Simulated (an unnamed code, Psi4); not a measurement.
# BH5S at 17 levels of theory: results, times and hardware

BH5S has 7 atoms, and is taken here with a charge of −1 and with spin multiplicity 2. A run at the CCSD(T)/def2-SVPD level (87 basis functions) needed 40 s in the unnamed code, on 1 thread of an Intel Xeon Platinum 8488C (Sapphire Rapids).

Neighbour distances: B–S 1.98 Å, S–H 1.35 Å, B–H 1.20 to 1.21 Å. Single points, run with the unnamed code. Settings: unrestricted.

| Method | Basis | Energy (hartree) | Correlation energy (hartree) | Wall time | Hardware | Notes |
| --- | --- | --- | --- | --- | --- | --- |
| BLYP | def2-SVPD (87 functions) | −425.81251 | – | 7.8 s | 1 thread, Intel Xeon Platinum 8488C (Sapphire Rapids) |  |
| PBE | def2-SVPD (87 functions) | −425.62325 | – | 8.1 s | 1 thread, Intel Xeon Platinum 8488C (Sapphire Rapids) |  |
| r²SCAN | def2-SVPD (87 functions) | −425.79804 | – | 16 s | 1 thread, Intel Xeon Platinum 8488C (Sapphire Rapids) |  |
| HF | def2-SVPD (87 functions) | −424.89640 | – | 6.0 s | 1 thread, Intel Xeon Platinum 8488C (Sapphire Rapids) |  |
| B3LYP | def2-SVPD (87 functions) | −425.87801 | – | 13 s | 1 thread, Intel Xeon Platinum 8488C (Sapphire Rapids) |  |
| PBE0 | def2-SVPD (87 functions) | −425.66720 | – | 12 s | 1 thread, Intel Xeon Platinum 8488C (Sapphire Rapids) |  |
| ωB97M-V | def2-SVPD (87 functions) | −425.78029 | – | 2.4 min | 1 thread, Intel Xeon Platinum 8488C (Sapphire Rapids) |  |
| B2PLYP | def2-SVPD (87 functions) | −425.66268 | – | 14 s | 1 thread, Intel Xeon Platinum 8488C (Sapphire Rapids) | 6 frozen orbitals |
| MP2 | def2-SVPD (87 functions) | −425.18177 | −0.28538 | 6.3 s | 1 thread, Intel Xeon Platinum 8488C (Sapphire Rapids) | 6 frozen orbitals |
| RPA@PBE | def2-SVPD (87 functions) | −425.40945 | −0.53572 | 15 s | 1 thread, Intel Xeon Platinum 8488C (Sapphire Rapids) | 6 frozen orbitals |
| CCSD(T) | def2-SVPD (87 functions) | −425.23522 | −0.33883 | 40 s | 1 thread, Intel Xeon Platinum 8488C (Sapphire Rapids) | 6 frozen orbitals |
| CCSDT | STO-3G (19 functions) | −420.18029 | −0.10106 | 1.0 s | 1 thread, Arm Neoverse V1 | 6 frozen orbitals |
| CCSDT(Q) | STO-3G (19 functions) | −420.18028 | −0.10104 | 1.4 s | 1 thread, Arm Neoverse V1 | 6 frozen orbitals |
| CCSDTQ | STO-3G (19 functions) | −420.18027 | −0.10104 | 53 s | 1 thread, Arm Neoverse V1 | 6 frozen orbitals |
| full CI | STO-3G (19 functions) | −420.18027 | – | 23 s | 1 thread, Arm Neoverse V1 | 6 frozen orbitals |

No ratio to PBE/def2-SVPD is drawn for the higher levels, because of different hardware or settings or searches for a lower state. The highest filled level lies above zero in at least one run, where the extra charge is then held only by the finite basis. MP2/def2-SVPD gives 84 % of the correlation energy of CCSD(T)/def2-SVPD.

Another geometry was used too. Neighbour distances: B–S 2.04 Å, S–H 1.34 Å, B–H 1.18 Å. Single points, run with Psi4 1.11. Settings: aug-cc-pVDZ (95 functions); unrestricted. Each run used 1 thread of an Intel Xeon Platinum 8488C (Sapphire Rapids).

| Method | Energy (hartree) | Notes |
| --- | --- | --- |
| TPSSh | −426.03993 |  |
| DSD-PBEP86 | −425.60755 | 6 frozen orbitals; density fitting for correlation |

The highest filled level lies above zero in at least one run, where the extra charge is then held only by the finite basis.

The CCSD(T)/def2-SVPD run was launched with `dft run run.yaml --threads 1 --pin off --max-ram 2610MiB --events-out events.jsonl --progress --plain --runs-dir runs`.

Each time is the wall time of a single run on a host shared with other jobs, which makes it rough. The unnamed code was a development build of December 2026, and later builds may differ in speed. Unless noted, its times include a search for a lower state from other starts. The results hold for the settings shown, and need not be converged.
